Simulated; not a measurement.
# C54H at 2 levels of theory: results, times and hardware

The system is a supercell of composition C54H with a charge of +1 per cell. A run at the HSE06 level (55 atoms, 1×1×1 shifted k mesh) finished in 11 s, on one NVIDIA H100 GPU and 4 threads of an AMD EPYC 7R13 (Zen 3). Every run below took under a minute.

Cell: 55 atoms, edges of 7.539 Å, angles of 60°, 5.51 Å³ per atom. Single points with forces, populations and analysis of states, run with an electronic-structure code. Settings: a 1×1×1 shifted k mesh; no spin polarisation; symmetry off. Each one ran with one NVIDIA H100 GPU and 4 threads of an AMD EPYC 7R13 (Zen 3).

| Method | Basis | Gap (eV) | Largest force (eV/Å) | Wall time |
| --- | --- | --- | --- | --- |
| r²SCAN | PAW, 500 eV | 2.93 | 0.528 | 5.4 s |
| HSE06 | PAW, 420 eV | – | 0.473 | 11 s |

No ratio is drawn from the two times, since the runs differ in settings. At one k point in this cell, the results of HSE06 may be off.

The HSE06 run was launched with `dft run in.yaml --threads 4 --pin off --max-ram 61750MiB --runs-dir r --events-out ev --progress --plain --backend cuda --devices 0, --max-vram 37GiB`.

Each time is the wall time of a single run on a shared host, where other jobs can slow it. Other jobs may have used the GPU too. The times of the program are those of a development build of December 2026. Gaps lie between the cell's highest filled and lowest empty level on the k mesh. The 1×1×1 mesh is coarse, and a denser one would cost more. Results belong to these settings; their convergence is not shown here.
